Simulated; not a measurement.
# C2H8FGaSi: results and run times by method

C2H8FGaSi (SMILES C[SiH](C)[GaH][F]) has 13 atoms, and is taken here as neutral and with spin multiplicity 1. A run at the CCSD(T)/def2-SVP level (132 basis functions) finished in 15 s, on 4 threads of an Arm Neoverse V2.

Neighbour distances include: Ga–Si 2.41 Å, Ga–F 1.77 Å, Si–C 1.87 to 1.88 Å, Ga–H 1.57 Å. Single points, computed with an electronic-structure code. Hardware for each run: 4 threads of an Arm Neoverse V2.

| Method | Basis | Energy (hartree) | Correlation energy (hartree) | HOMO–LUMO gap (eV) | Dipole (D) | Wall time | Notes |
| --- | --- | --- | --- | --- | --- | --- | --- |
| BLYP-D4 | def2-TZVPP (295 functions) | −2395.39119 | – | 3.80 | – | 3.0 s |  |
| revPBE-D4 | def2-TZVPP (295 functions) | −2395.13182 | – | 3.91 | – | 2.9 s |  |
| B97M-V | def2-TZVPP (295 functions) | −2394.89200 | – | 4.20 | – | 15 s |  |
| r²SCAN-D4 | def2-TZVPP (295 functions) | −2395.23949 | – | 4.30 | 3.01 | 7.5 s | also forces |
| HSE06-D4 | def2-TZVPP (295 functions) | −2394.78429 | – | 4.99 | – | 5.5 s |  |
| LC-ωPBE | def2-TZVPP (295 functions) | −2394.92613 | – | 10.37 | – | 3.9 s |  |
| PBE0-D4 | def2-TZVPP (295 functions) | −2394.80156 | – | 5.75 | – | 5.0 s |  |
| PBE-QIDH | def2-TZVPP (295 functions) | −2394.34945 | – | – | – | 9.0 s | 17 frozen orbitals |
| MP2 | def2-TZVPP (295 functions) | −2393.12331 | −0.96055 | – | – | 5.5 s | 17 frozen orbitals |
| RPA@PBE | def2-TZVPP (295 functions) | −2393.66430 | −1.58178 | – | – | 7.5 s | 17 frozen orbitals |
| CCSD(T) | def2-SVP (132 functions) | −2392.45231 | −0.85697 | – | – | 15 s | 17 frozen orbitals |

With matching settings and hardware, PBE-QIDH/def2-TZVPP took about 3.0 times as long as BLYP-D4/def2-TZVPP, MP2/def2-TZVPP about 1.9 times and RPA@PBE/def2-TZVPP about 2.5 times. No ratio to BLYP-D4/def2-TZVPP is drawn for r²SCAN-D4/def2-TZVPP or CCSD(T)/def2-SVP, since the runs differ in settings.

The CCSD(T)/def2-SVP run was launched with `dft run in.yaml --threads 4 --pin off --events-out ev --progress --plain --max-ram 10444MiB`.

Each time is the wall time of a single run on a host shared with other jobs, which makes it rough. The program was a development build of December 2026, and later builds may differ in speed. Unless noted, its times include a search for a lower state from other starts. The results hold for the settings shown, and need not be converged.
